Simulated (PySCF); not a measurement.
# C6H6FOP: results and run times by method

C6H6FOP (SMILES COc1cccc(F)p1) has 15 atoms, and is taken here as neutral and with spin multiplicity 1. An NMR calculation at the PBE0/pcSseg-1 level (190 basis functions) finished in 29 s in PySCF, on 1 thread of an Intel Xeon Platinum 8488C (Sapphire Rapids).

Neighbour distances include: C–P 1.74 to 1.76 Å, C–F 1.36 Å, C–O 1.35 to 1.40 Å, C–C 1.37 to 1.39 Å. NMR calculations, run with PySCF 2.14.0 (with in-house routines). Settings: density fitting. Each run used 1 thread of an Intel Xeon Platinum 8488C (Sapphire Rapids).

| Method | Basis | Mean C shielding (ppm) | Mean H shielding (ppm) | HOMO–LUMO gap (eV) | Wall time | Notes |
| --- | --- | --- | --- | --- | --- | --- |
| B97-D | 3-21G (97 functions) | 86.8 | 27.56 | 3.74 | 16 s | also field gradients and a triplet excitation |
| LC-ωPBE | pcSseg-1 (190 functions) | 42.9 | 25.87 | 9.70 | 46 s |  |
| PBE0 | pcSseg-1 (190 functions) | 44.5 | 25.87 | 5.42 | 29 s | also field gradients |

No ratio to B97-D/3-21G is drawn for LC-ωPBE/pcSseg-1 or PBE0/pcSseg-1, since the runs differ in settings.

Times are wall-clock times, each measured once on a shared host, where other jobs can slow it. The results hold for the settings shown, and need not be converged.
